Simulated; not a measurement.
How long does HSE06 take for Ca11TaO12?

The system is a supercell of composition Ca11TaO12 with a charge of +3 per cell. A run at the HSE06 level (24 atoms, 1×1×1 shifted k mesh) took 12 s, on one NVIDIA H100 GPU and 4 threads of an AMD EPYC 7R13 (Zen 3). Every run below took under a minute.

Cell: 24 atoms, edges of 6.742, 6.742 and 10.114 Å, angles of 60°, 13.55 Å³ per atom. Single points with forces, populations and analysis of states, run with an electronic-structure code. Settings: a 1×1×1 shifted k mesh; no spin polarisation; symmetry off.

Method  Basis        Gap (eV)  Largest force (eV/Å)  Wall time  Hardware
r²SCAN  PAW, 500 eV  4.08      0.145                 10 s       4 threads, AMD EPYC 7R13 (Zen 3)
HSE06   PAW, 420 eV  5.23      0.177                 12 s       1 × NVIDIA H100 + 4 threads, AMD EPYC 7R13 (Zen 3)

No cost ratio is given, since the runs differ in hardware and settings.

The HSE06 run was launched with:
    dft run in.yaml --threads 4 --pin off --max-ram 61750MiB --runs-dir r --events-out ev --progress --plain --backend cuda --devices 0, --max-vram 37GiB

Each time is the wall time of a single run on a host shared with other jobs, which makes it rough. Other jobs may have used the GPU too. The times of the program are those of a development build of December 2026. Gaps lie between the cell's highest filled and lowest empty level on the k mesh. The 1×1×1 mesh is coarse, and a denser one would cost more. Results belong to these settings; their convergence is not shown here.
